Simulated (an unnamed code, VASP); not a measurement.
# How long does r²SCAN take for Ti4Si6?

The system is a slab of composition Ti4Si6. A relaxation of the atoms at the r²SCAN level (10 atoms, 10×10×1 k mesh) finished in 14 min in the unnamed code, on 1 thread of an Arm Neoverse V2.

Cell: 10 atoms, edges of 3.548, 3.579 and 24.579 Å, angles of 90°. Single point with forces and stress, run with VASP 6.6.1. Settings: plane waves to 520 eV with PAW (Si, Ti_sv); a 10×10×1 k mesh; no spin polarisation; PBE. Result: no gap, largest force 0.017 eV/Å.

Another structure of this composition, at the start: 10 atoms, edges of 3.528, 3.565 and 24.543 Å, angles of 90°. Relaxation of the atoms, run with the unnamed code. Further output: fields on a grid. Settings: plane waves to 500 eV with PAW; a 10×10×1 k mesh; no spin polarisation. r²SCAN took 14 min on 1 thread of an Arm Neoverse V2. Result: no gap.

The r²SCAN run was launched with `dft run input.yaml --threads 1 --pin off --max-ram 2560MiB --backend cpu --events-out ev --progress --plain --runs-dir out`.

Each time is the wall time of a single run on a host shared with other jobs, which makes it rough. The unnamed code was a development build of December 2026, and later builds may differ in speed. Results belong to these settings; their convergence is not shown here.
